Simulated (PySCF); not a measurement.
# What B97-D and PBE0 cost for C4H3F3N2O

C4H3F3N2O (SMILES FC(F)(F)Oc1cn[nH]c1) has 13 atoms, and is taken here as neutral and with spin multiplicity 1. A TDDFT calculation at the PBE0/def2-SVPD level (236 basis functions) needed 37 s in PySCF, on 1 thread of an AMD EPYC 7B13 (Zen 3). Every run below took under a minute.

Neighbour distances include: C–F 1.33 to 1.35 Å, C–O 1.32 to 1.40 Å, N–N 1.32 Å, C–N 1.32 to 1.35 Å. TDDFT calculations with polarisability, computed with PySCF 2.14.0 (with in-house routines). Settings: density fitting.
- B97-D (def2-SVPD, 236 functions; 1 singlet and 2 triplets; continuum solvent, benzene): 19 s on 1 thread of an Intel Xeon 6975P-C (Granite Rapids); lowest singlet excitation 6.07 eV, HOMO–LUMO gap 5.27 eV
- PW91 (pcseg-1, 155 functions; 3 singlets and 5 triplets): 19 s on 1 thread of an Intel Xeon 6975P-C (Granite Rapids); lowest singlet excitation 6.17 eV, HOMO–LUMO gap 5.28 eV
- PBE0 (def2-SVPD, 236 functions; 6 singlets and 2 triplets): 37 s on 1 thread of an AMD EPYC 7B13 (Zen 3); lowest singlet excitation 6.53 eV, HOMO–LUMO gap 7.35 eV

No ratio to B97-D/def2-SVPD is drawn for PBE0/def2-SVPD, since the runs differ in hardware and settings.

Each time is the wall time of a single run on a shared host, where other jobs can slow it. Results belong to these settings; their convergence is not shown here.
